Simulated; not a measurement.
# The cost of calculations on C5H4BNS

C5H4BNS (SMILES Bc1ncc(C#C)s1) has 12 atoms, and is taken here as neutral and with spin multiplicity 1. A run at the CCSD(T)/def2-SVP level (136 basis functions) finished in 84 s, on 2 threads of an AMD EPYC (Zen 3).

Neighbour distances include: C–S 1.71 to 1.75 Å, C–N 1.32 to 1.34 Å, C–C 1.21 to 1.41 Å, B–C 1.53 Å. Single points, computed with an electronic-structure code. Hardware for each run: 2 threads of an AMD EPYC (Zen 3).
- MP2 (def2-TZVPP, 315 functions; 12 frozen orbitals): 38 s; energy −669.58275 hartree, correlation energy −1.23795 hartree
- CCSD(T) (def2-SVP, 136 functions; 12 frozen orbitals): 84 s; energy −668.99971 hartree, correlation energy −1.09854 hartree

No cost ratio is given, since the runs differ in settings.

Another geometry was used too. Neighbour distances include: C–S 1.72 to 1.78 Å, C–N 1.30 to 1.33 Å, C–C 1.20 to 1.40 Å, B–C 1.53 Å. Single point, run with an electronic-structure code. Settings: def2-SVP (136 functions); no search from other starts. r²SCAN-D4 took 6.6 s on 2 threads of an AMD EPYC (Zen 3). Result: energy −670.12430 hartree, HOMO–LUMO gap 3.16 eV.

The CCSD(T)/def2-SVP run was launched with `dft run input.yaml --threads 2 --pin off --max-ram 5220MiB --events-out events.jsonl --progress --plain --runs-dir runs`.

Each time is the wall time of a single run on a host shared with other jobs, which makes it rough. The times of the program are those of a development build of December 2026. Unless noted, its times include a search for a lower state from other starts. The results hold for the settings shown, and need not be converged.
